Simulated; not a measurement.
# The cost of calculations on C33H24N8

C33H24N8 (SMILES CN(C)c1ccc(-c2ccc(-c3ccc(-c4ccc(-c5ccc(-c6ccc(C#N)nc6)nc5)nc4)nc3)nc2)nc1) has 65 atoms, and is taken here as neutral and with spin multiplicity 3, which need not be its ground state. A run at the PBE0-D4/def2-SVP level (694 basis functions) needed 29 s, on one NVIDIA H100 GPU and 2 threads of an AMD EPYC 7R13 (Zen 3). Every run below took under a minute.

Neighbour distances: C–N 1.16 to 1.45 Å, C–C 1.39 to 1.48 Å, C–H 1.09 to 1.11 Å. Single points, run with an electronic-structure code. Settings: def2-SVP (694 functions); unrestricted; no search from other starts; density fitting. Hardware for each run: one NVIDIA H100 GPU and 2 threads of an AMD EPYC 7R13 (Zen 3).

| Method | Energy (hartree) | Wall time | Notes |
| --- | --- | --- | --- |
| PBE-D4 | −1706.69203 | 11 s | started from an earlier run |
| PBE0-D4 | −1706.76315 | 29 s |  |

No ratio is drawn from the two times, since the runs differ in settings.

The PBE0-D4 run was launched with `dft run in.yaml --threads 2 --pin off --events-out ev --progress --plain --max-ram 32768MiB --backend cuda --devices 0, --max-vram 18GiB`.

Each time is the wall time of a single run on a host shared with other jobs, which makes it rough. Other jobs may have used the GPU too. The program was a development build of December 2026, and later builds may differ in speed. Results belong to these settings; their convergence is not shown here.
